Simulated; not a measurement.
# How long does r²SCAN take for Sc2Zr6O15?

The system is a periodic cell of composition Sc2Zr6O15. A relaxation of cell and atoms at the r²SCAN level (23 atoms, 2×4×4 k mesh) finished in 2.5 min, on 8 threads of an Intel Xeon Platinum 8375C (Ice Lake). Every run below took under five minutes.

Starting cell: 23 atoms, space group P1, edges of 10.502, 5.035 and 5.063 Å, angles of 90°, 11.64 Å³ per atom. Relaxations of cell and atoms, run with an electronic-structure code. Settings: a 2×4×4 k mesh; no spin polarisation.

| Method | Basis | Relaxed volume (Å³/atom) | Gap (eV) | Wall time | Hardware |
| --- | --- | --- | --- | --- | --- |
| PBE | PAW (an earlier set), 420 eV | 12.00 | 2.89 | 30 s | 8 threads, AMD EPYC 9R45 (Zen 5) |
| PBEsol | PAW (an earlier set), 420 eV | 11.61 | 2.85 | 23 s | 8 threads, AMD EPYC 9R45 (Zen 5) |
| r²SCAN | PAW (an earlier set), 500 eV | 11.79 | 3.29 | 2.5 min | 8 threads, Intel Xeon Platinum 8375C (Ice Lake) |

No ratio to PBE is drawn for r²SCAN, since the runs differ in hardware and settings.

The r²SCAN run was launched with `dft run input.yaml --threads 8 --pin off --max-ram 24576MiB --backend cpu --events-out ev --progress --plain --runs-dir out`.

Times are wall-clock times, each measured once on a host shared with other jobs, which makes it rough. The program was a development build of December 2026, and later builds may differ in speed. Gaps are read on the k mesh, which can miss the band edges. The results hold for the settings shown, and need not be converged.
